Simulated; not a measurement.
# GaCl2F at 7 levels of theory: results, times and hardware

GaCl2F has 4 atoms, and is taken here with a charge of +1 and with spin multiplicity 2. A run at the CCSD(T)/def2-QZVPP level (286 basis functions) took 60 s, on one NVIDIA H100 GPU and 2 threads of an AMD EPYC 7R13 (Zen 3).

Neighbour distances: Ga–Cl 2.10 Å, Ga–F 1.73 Å. Single points, computed with an electronic-structure code. Settings: unrestricted.

| Method | Basis | Energy (hartree) | Correlation energy (hartree) | Wall time | Hardware | Notes |
| --- | --- | --- | --- | --- | --- | --- |
| PBE-D4 | def2-TZVPP (163 functions) | −2944.14616 | – | 23 s | 2 threads, AMD EPYC 7R13 (Zen 3) |  |
| r²SCAN-D4 | def2-TZVPP (163 functions) | −2944.78592 | – | 74 s | 2 threads, AMD EPYC 7R13 (Zen 3) |  |
| B3LYP-D4 | def2-TZVPP (163 functions) | −2944.97003 | – | 45 s | 2 threads, AMD EPYC 7R13 (Zen 3) |  |
| PBE0-D4 | def2-TZVPP (163 functions) | −2944.23854 | – | 19 s | 2 threads, AMD EPYC 7R13 (Zen 3) |  |
| ωB97M-V | def2-TZVPP (163 functions) | −2944.70414 | – | 46 s | 2 threads, AMD EPYC 7R13 (Zen 3) |  |
| B2PLYP | def2-TZVPP (163 functions) | −2944.20995 | – | 28 s | 2 threads, AMD EPYC 7R13 (Zen 3) | 20 frozen orbitals |
| CCSD(T) | def2-TZVPP (163 functions) | −2942.36356 | −0.86126 | 13 s | 1 × NVIDIA H100 + 2 threads, AMD EPYC 7R13 (Zen 3) | 20 frozen orbitals |
| CCSD(T) | def2-QZVPP (286 functions) | −2942.72532 | −1.15150 | 60 s | 1 × NVIDIA H100 + 2 threads, AMD EPYC 7R13 (Zen 3) | 20 frozen orbitals |

No ratio to PBE-D4/def2-TZVPP is drawn for the higher levels, because of different hardware or settings or searches for a lower state.

The CCSD(T)/def2-QZVPP run was launched with `dft run in.yaml --threads 2 --pin off --events-out ev --progress --plain --max-ram 22528MiB --backend cuda --devices 0, --max-vram 18GiB`.

Each time is the wall time of a single run on a shared host, where other jobs can slow it. Other jobs may have used the GPU too. The times of the program are those of a development build of December 2026. Unless noted, its times include a search for a lower state from other starts. Results belong to these settings; their convergence is not shown here.
